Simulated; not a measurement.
# How long does r²SCAN take for EuCo2P2?

The system is a crystal of composition EuCo2P2. A run at the r²SCAN level (5 atoms, 10×10×10 k mesh) finished in 78 s, on 2 threads of an Intel Xeon 6975P-C (Granite Rapids). Every run below took under five minutes.

Cell: 5 atoms, space group I4/mmm, edges of 6.057 Å, angles of 143.6°, 143.6° and 52.4°, 15.54 Å³ per atom. Single points with forces and stress, run with an electronic-structure code. Settings: spin-polarised.

| Method | Basis | k mesh | Gap (eV) | Pressure (GPa) | Largest force (eV/Å) | Net moment (μB) | Wall time | Hardware | Notes |
| --- | --- | --- | --- | --- | --- | --- | --- | --- | --- |
| PBE | PAW, 420 eV | 10×10×10 | none | 1.3 | 0.625 | 7.82 | 75 s | 2 threads, Arm Neoverse V1 | also fields on a grid |
| r²SCAN | PAW, 500 eV | 10×10×10 | none | −0.4 | 0.060 | 8.17 | 78 s | 2 threads, Intel Xeon 6975P-C (Granite Rapids) | also bands on a path and band characters |
| r²SCAN | PAW, 500 eV | 12×12×12 | none | −0.4 | 0.053 | 8.18 | 4.0 min | 2 threads, Arm Neoverse V2 | also populations and field gradients |

No ratio to PBE is drawn for r²SCAN (10×10×10 mesh) or r²SCAN (12×12×12 mesh), since the runs differ in hardware and settings.

Starting cell: 10 atoms, edges of 3.782, 3.782 and 10.870 Å, angles of 90°, 15.54 Å³ per atom. Relaxation of the atoms, run with an electronic-structure code. Further output: populations and field gradients. Settings: plane waves to 500 eV with PAW; a 10×10×4 k mesh; spin-polarised. r²SCAN took 3.9 min on 4 threads of an Intel Xeon 6975P-C (Granite Rapids). Result: no gap.

The r²SCAN (single point, 10×10×10 mesh) run was launched with `dft run input.yaml --threads 2 --pin off --max-ram 5632MiB --backend cpu --events-out ev --progress --plain --runs-dir out`.

Times are wall-clock times, each measured once on a host shared with other jobs, which makes it rough. The times of the program are those of a development build of December 2026. With spin, its times can include a search for a lower state. Some runs may not have reached the lowest state. Results belong to these settings; their convergence is not shown here.
